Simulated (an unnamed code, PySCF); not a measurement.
# Timings for CF2: PBE, B2PLYP and more

CF2 has 3 atoms, and is taken here with a charge of −1 and with spin multiplicity 2. A run at the B2PLYP/def2-TZVPPD level (117 basis functions) finished in PySCF, on 1 thread of an Arm Neoverse N1.

Neighbour distances: C–F 1.32 Å. Single points, run with the unnamed code. Settings: STO-3G (15 functions); unrestricted. Each one ran with 1 thread of an Arm Neoverse V1.

| Method | Energy (hartree) | Correlation energy (hartree) | Wall time | Notes |
| --- | --- | --- | --- | --- |
| BLYP | −233.98495 | – | 1.0 s |  |
| PBE | −233.82642 | – | 1.0 s |  |
| r²SCAN | −234.01210 | – | 2.9 s |  |
| HF | −233.15538 | – | 0.08 s |  |
| B3LYP | −234.06170 | – | 1.1 s |  |
| HSE06 | −233.87266 | – | 1.4 s |  |
| PBE0 | −233.88127 | – | 1.0 s |  |
| B2PLYP | −233.79665 | – | 1.2 s | 3 frozen orbitals |
| MP2 | −233.20311 | −0.04773 | 0.08 s | 3 frozen orbitals |
| RPA@PBE | −233.26391 | −0.13469 | 1.2 s | 3 frozen orbitals |
| CCSD(T) | −233.21942 | −0.06404 | 0.18 s | 3 frozen orbitals |
| CCSDT | −233.21994 | −0.06456 | 0.46 s | 3 frozen orbitals |
| CCSDT(Q) | −233.21997 | −0.06458 | 0.79 s | 3 frozen orbitals |
| CCSDTQ | −233.21995 | −0.06457 | 83 s | 3 frozen orbitals |
| full CI | −233.21994 | – | 0.28 s | 3 frozen orbitals |

No ratio to PBE is drawn for the higher levels, because of different settings or searches for a lower state. CCSDTQ lies 0.53 millihartree below CCSD(T).

The geometry is the same as above. Single points, run with PySCF 2.14.0. Settings: def2-TZVPPD (117 functions); unrestricted. Each one ran with 1 thread of an Arm Neoverse N1.

| Method | Energy (hartree) | Notes |
| --- | --- | --- |
| PBE | −237.55766 |  |
| r²SCAN | −237.68439 |  |
| PBE0 | −237.55194 |  |
| B2PLYP | −237.65098 | 3 frozen orbitals |

The highest filled level lies above zero in at least one run, where the extra charge is then held only by the finite basis.

The B2PLYP/def2-TZVPPD run was launched with `OMP_NUM_THREADS=1 python calc.py`.

Each time is the wall time of a single run on a shared host, where other jobs can slow it. The times of the unnamed code are those of a development build of December 2026. Unless noted, its times include a search for a lower state from other starts. Results belong to these settings; their convergence is not shown here.
